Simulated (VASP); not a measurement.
# Timings for CsRb2IrF6: PBEsol and r²SCAN

The system is a crystal of composition CsRb2IrF6. A run at the r²SCAN level (10 atoms, 4×4×4 k mesh) finished in 6.4 min in VASP, with 1 MPI rank on an Intel Xeon Platinum 8488C (Sapphire Rapids). Every run below took under ten minutes.

Cell: 10 atoms, space group Fm-3m, edges of 6.784 Å, angles of 60°, 22.08 Å³ per atom. Single points with forces and stress, run with VASP 6.6.1. Settings: a 4×4×4 k mesh; no spin polarisation.

| Method | Basis | Gap (eV) | Pressure (GPa) | Largest force (eV/Å) | Wall time | Hardware |
| --- | --- | --- | --- | --- | --- | --- |
| PBEsol | PAW (Cs_sv, F, Ir, Rb_sv), 600 eV | 2.06 | −2.4 | 0.302 | 2.3 min | 1 MPI rank, Intel Xeon |
| r²SCAN | PAW (Cs_sv, F, Ir, Rb_sv), 520 eV | 2.86 | −1.7 | 0.240 | 6.4 min | 1 MPI rank, Intel Xeon Platinum 8488C (Sapphire Rapids) |

No ratio is drawn from the two times, since the runs differ in hardware and settings. The time of r²SCAN includes a first step with PBE, which took 96 s.

Each step of the r²SCAN run was launched with `mpirun -np 1 vasp_std > vasp.out`.

Each time is the wall time of a single run on a host shared with other jobs, which makes it rough. Gaps are read on the k mesh, which can miss the band edges. The results hold for the settings shown, and need not be converged.
